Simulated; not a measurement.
# How long does MP2 take for In3P3?

In3P3 has 6 atoms, and is taken here with a charge of −1 and with spin multiplicity 2. A run at the MP2/def2-TZVPD level (297 basis functions) needed 38 s, on 4 threads of an Arm Neoverse V1, building on an earlier run. Every run below took under a minute.

Neighbour distances: In–In 3.18 Å, In–P 2.66 to 2.89 Å, P–P 2.19 to 2.23 Å. Single points, run with an electronic-structure code. Settings: def2-TZVPD (297 functions); unrestricted; no search from other starts; core potential; started from an earlier run. Hardware for each run: 4 threads of an Arm Neoverse V1.

| Method | Energy (hartree) | Correlation energy (hartree) | Wall time | Notes |
| --- | --- | --- | --- | --- |
| PBE-D4 | −1594.28880 | – | 16 s | also forces |
| r²SCAN-D4 | −1594.85799 | – | 35 s |  |
| B3LYP-D4 | −1594.97902 | – | 28 s |  |
| PBE0-D4 | −1594.34494 | – | 32 s |  |
| PBE-QIDH | −1593.45200 | – | 55 s | 27 frozen orbitals |
| MP2 | −1591.34091 | −1.32554 | 38 s | 27 frozen orbitals |

No ratio to PBE-D4 is drawn for the higher levels, since the runs differ in settings. ⟨S²⟩ of the unrestricted determinant reaches 0.94, against 0.75 for a pure spin state.

The MP2 run was launched with `dft run in.yaml --threads 4 --pin off --events-out ev --progress --plain --max-ram 4787MiB`.

Each time is the wall time of a single run on a shared host, where other jobs can slow it. The program was a development build of December 2026, and later builds may differ in speed. The results hold for the settings shown, and need not be converged.
